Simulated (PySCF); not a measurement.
# C9H13F2NO3: results and run times by method

C9H13F2NO3 (SMILES CC(=O)N1CCCC1C(=O)OCC(F)F) has 28 atoms, and is taken here as neutral and with spin multiplicity 1. An NMR calculation at the B3LYP/pcSseg-1 level (320 basis functions) needed 7.5 min in PySCF, on 1 thread of an AMD EPYC 9R14 (Zen 4). Every run below took under ten minutes.

Neighbour distances include: C–F 1.35 to 1.36 Å, C–O 1.20 to 1.42 Å, C–N 1.35 to 1.46 Å, C–C 1.51 to 1.53 Å. NMR calculations, computed with PySCF 2.14.0 (with in-house routines). Settings: pcSseg-1 (320 functions); density fitting. Hardware for each run: 1 thread of an AMD EPYC 9R14 (Zen 4).

| Method | Mean C shielding (ppm) | Mean H shielding (ppm) | HOMO–LUMO gap (eV) | Wall time |
| --- | --- | --- | --- | --- |
| PBE | 99.4 | 28.31 | 5.01 | 7.6 min |
| B3LYP | 97.8 | 28.55 | 7.01 | 7.5 min |
| PBE0 | 104.1 | 28.44 | 7.49 | 2.9 min |

No ratio to PBE is drawn for B3LYP or PBE0, because of possibly different loads on the hosts. A busy host probably lengthened the runs of PBE, B3LYP and PBE0.

Each time is the wall time of a single run on a host shared with other jobs, which makes it rough. Results belong to these settings; their convergence is not shown here.
